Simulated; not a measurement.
# BSiH4SF: results and run times by method

BSiH4SF (SMILES FBS[SiH3]) has 8 atoms, and is taken here as neutral and with spin multiplicity 1. A run at the CCSD(T)/def2-TZVP level (160 basis functions) needed 36 s, on 2 threads of an Intel Xeon at 2.5 GHz (Skylake/Cascade Lake). Every run below took under a minute.

Neighbour distances include: Si–S 2.18 Å, B–S 1.81 Å, B–F 1.33 Å, Si–H 1.48 Å. Single points, run with an electronic-structure code. Hardware for each run: 2 threads of an Intel Xeon at 2.5 GHz (Skylake/Cascade Lake).
- PBE0 (def2-TZVPD, 202 functions; also forces): 11 s; energy −814.55874 hartree, HOMO–LUMO gap 7.14 eV, dipole 0.66 D
- CCSD(T) (def2-TZVP, 160 functions; 12 frozen orbitals): 36 s; energy −813.80107 hartree, correlation energy −0.70401 hartree

No cost ratio is given, since the runs differ in settings.

Another geometry was used too. Neighbour distances include: Si–S 2.18 Å, B–S 1.76 Å, B–F 1.33 Å, Si–H 1.45 to 1.46 Å. Single point, run with an electronic-structure code. Settings: def2-SVP (84 functions); no search from other starts. r²SCAN-D4 took 2.2 s on 2 threads of an Intel Xeon at 2.5 GHz (Skylake/Cascade Lake). Result: energy −814.44813 hartree.

The CCSD(T)/def2-TZVP run was launched with `dft run input.yaml --threads 2 --pin off --max-ram 4350MiB --events-out events.jsonl --progress --plain --runs-dir runs`.

Each time is the wall time of a single run on a shared host, where other jobs can slow it. The times of the program are those of a development build of December 2026. Unless noted, its times include a search for a lower state from other starts. The results hold for the settings shown, and need not be converged.
